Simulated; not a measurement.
# C3H8BF: results and run times by method

C3H8BF (SMILES CCB(C)F) has 13 atoms, and is taken here as neutral and with spin multiplicity 1. A run at the CCSD(T)/def2-TZVPP level (267 basis functions) finished in 96 s, on 4 threads of an Intel Xeon at 2.6 GHz. Every run below took under five minutes.

Neighbour distances: B–F 1.34 Å, C–C 1.52 Å, B–C 1.56 Å, C–H 1.09 to 1.10 Å. Single points, computed with an electronic-structure code. Each run used 4 threads of an Intel Xeon at 2.6 GHz.

| Method | Basis | Energy (hartree) | Correlation energy (hartree) | HOMO–LUMO gap (eV) | Dipole (D) | Wall time | Notes |
| --- | --- | --- | --- | --- | --- | --- | --- |
| LDA | def2-TZVPP (267 functions) | −241.93721 | – | 5.81 | – | 1.0 s |  |
| revPBE-D4 | def2-TZVPP (267 functions) | −243.94360 | – | 6.03 | – | 1.6 s |  |
| B97M-V | def2-TZVPP (267 functions) | −243.98332 | – | 6.82 | – | 5.5 s |  |
| r²SCAN-D4 | def2-TZVPP (267 functions) | −243.86838 | – | 6.69 | 1.28 | 3.1 s | also forces |
| HF | 6-31G (61 functions) | −242.38265 | – | – | 1.77 | 0.40 s | also forces |
| HSE06-D4 | def2-TZVPP (267 functions) | −243.71230 | – | 7.68 | – | 2.3 s |  |
| PBE0-D4 | def2-TZVPP (267 functions) | −243.72652 | – | 8.48 | – | 2.1 s |  |
| r²SCAN0-D4 | def2-TZVPP (267 functions) | −243.84752 | – | 8.93 | – | 3.0 s |  |
| PBE-QIDH | def2-TZVPP (267 functions) | −243.69060 | – | – | – | 3.9 s | 5 frozen orbitals |
| MP2 | def2-QZVPP (525 functions) | −243.51436 | −0.93992 | – | – | 17 s | 5 frozen orbitals |
| RPA@PBE | def2-TZVPP (267 functions) | −243.96177 | −1.44732 | – | – | 3.8 s | 5 frozen orbitals |
| CCSD(T) | def2-TZVPP (267 functions) | −243.51775 | −0.95447 | – | – | 96 s | 5 frozen orbitals |

With matching settings and hardware, PBE-QIDH/def2-TZVPP took about 3.9 times as long as LDA/def2-TZVPP, RPA@PBE/def2-TZVPP about 3.8 times and CCSD(T)/def2-TZVPP about 96 times. No ratio to LDA/def2-TZVPP is drawn for r²SCAN-D4/def2-TZVPP or MP2/def2-QZVPP, since the runs differ in settings.

The CCSD(T)/def2-TZVPP run was launched with `dft run in.yaml --threads 4 --pin off --events-out ev --progress --plain --max-ram 10444MiB`.

Times are wall-clock times, each measured once on a host shared with other jobs, which makes it rough. The times of the program are those of a development build of December 2026. Unless noted, its times include a search for a lower state from other starts. The results hold for the settings shown, and need not be converged.
